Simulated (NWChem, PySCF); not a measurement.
The cost of calculations on GaN2H3

GaN2H3 (SMILES N#N.[GaH3]) has 6 atoms, and is taken here as neutral and with spin multiplicity 1. A TDDFT calculation at the CAM-B3LYP/def2-TZVPD level (155 basis functions) needed 22 s in PySCF, on 1 thread of an Arm Neoverse N1.

Neighbour distances: N–N 1.09 Å, Ga–H 1.57 Å. No bond of normal length joins GaH3 and N2, which come within 2.43 Å. TDDFT calculation with polarisability, computed with PySCF 2.14.0 (with in-house routines). Settings: def2-TZVPD (155 functions); density fitting. CAM-B3LYP (6 singlets and 2 triplets) took 22 s on 1 thread of an Arm Neoverse N1. Result: lowest singlet excitation 6.35 eV, HOMO–LUMO gap 9.52 eV.

Another geometry was used too. Neighbour distances: N–N 1.09 Å, Ga–H 1.57 Å. No bond of normal length joins N2 and GaH3, which come within 3.59 Å. Single point, computed with NWChem 7.3.0. Settings: cc-pVDZ (70 functions); r²SCAN-D3(BJ). Result: energy −2036.04195 hartree, dipole 0.02 D.

The r²SCAN-D3(BJ)/cc-pVDZ run was launched with:
    nwchem m1.nw > m1.out

Times are wall-clock times, each measured once on a shared host, where other jobs can slow it. The results hold for the settings shown, and need not be converged.
